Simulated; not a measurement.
# How long does r²SCAN take for V2MnSi6?

The system is a crystal of composition V2MnSi6. A run at the r²SCAN level (9 atoms, 10×10×6 k mesh) needed 12 min, on 2 threads of an Intel Xeon at 2.5 GHz (Skylake/Cascade Lake).

Cell: 9 atoms, space group C222, edges of 4.498, 4.498 and 6.356 Å, angles of 90°, 90° and 120.6°, 12.30 Å³ per atom. Single points with forces, stress, Bader charges, populations and fields on a grid, computed with an electronic-structure code. Settings: plane waves to 500 eV with PAW; a 10×10×6 k mesh; spin-polarised. Hardware for each run: 2 threads of an Intel Xeon at 2.5 GHz (Skylake/Cascade Lake).
- PBE: 7.2 min; no gap, pressure 0.8 GPa, largest force 0.060 eV/Å, net moment 0.85 μB
- r²SCAN: 12 min; no gap, pressure −2.9 GPa, largest force 0.181 eV/Å, net moment 0.96 μB

No ratio is drawn from the two times, since the runs differ in settings.

The r²SCAN run was launched with `dft run input.yaml --threads 2 --pin off --max-ram 4096MiB --backend cpu --events-out ev --progress --plain --runs-dir out`.

Each time is the wall time of a single run on a host shared with other jobs, which makes it rough. The times of the program are those of a development build of December 2026. With spin, its times can include a search for a lower state. The results hold for the settings shown, and need not be converged.
